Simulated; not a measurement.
The cost of calculations on Ca2S2

Ca2S2 has 4 atoms, and is taken here as neutral and with spin multiplicity 1. A run at the CCSD(T)/def2-TZVPP level (156 basis functions) needed 5.5 s, on 4 threads of an Arm Neoverse V1, building on an earlier run.

Neighbour distances: Ca–Ca 3.30 Å, Ca–S 2.53 Å. Single points, computed with an electronic-structure code. Settings: no search from other starts; started from an earlier run. Each run used 4 threads of an Arm Neoverse V1.

Method     Basis                       Energy (hartree)  Correlation energy (hartree)  HOMO–LUMO gap (eV)  Dipole (D)  Wall time  Notes
LDA        def2-TZVP (146 functions)   −2145.36935       –                             2.32                –           0.80 s
PBE-D4     def2-TZVP (146 functions)   −2150.99389       –                             2.23                –           1.4 s
B97M-V     def2-TZVP (146 functions)   −2151.22600       –                             2.44                –           6.0 s
r²SCAN-D4  def2-TZVP (146 functions)   −2151.65193       –                             2.88                –           3.4 s
HF         def2-TZVP (146 functions)   −2148.78036       –                             7.24                –           1.1 s
B3LYP-D4   def2-TZVP (146 functions)   −2151.84391       –                             3.20                –           2.2 s
BHLYP-D4   def2-TZVP (146 functions)   −2151.78609       –                             4.81                –           2.1 s
PBE0-D4    def2-TZVP (146 functions)   −2151.14252       –                             3.68                0.09        2.9 s      also forces
MP2        def2-TZVP (146 functions)   −2149.52910       −0.74870                      –                   –           1.4 s      20 frozen orbitals
RPA@PBE    def2-TZVP (146 functions)   −2149.91419       −1.20049                      –                   –           2.7 s      20 frozen orbitals
CCSD(T)    def2-TZVPP (156 functions)  −2149.61662       −0.83607                      –                   –           5.5 s      20 frozen orbitals

No ratio to PBE-D4/def2-TZVP is drawn for the higher levels, because of different settings or a start from an earlier run.

The CCSD(T)/def2-TZVPP run was launched with:
    dft run in.yaml --threads 4 --pin off --events-out ev --progress --plain --max-ram 3916MiB

Each time is the wall time of a single run on a host shared with other jobs, which makes it rough. The program was a development build of December 2026, and later builds may differ in speed. The results hold for the settings shown, and need not be converged.
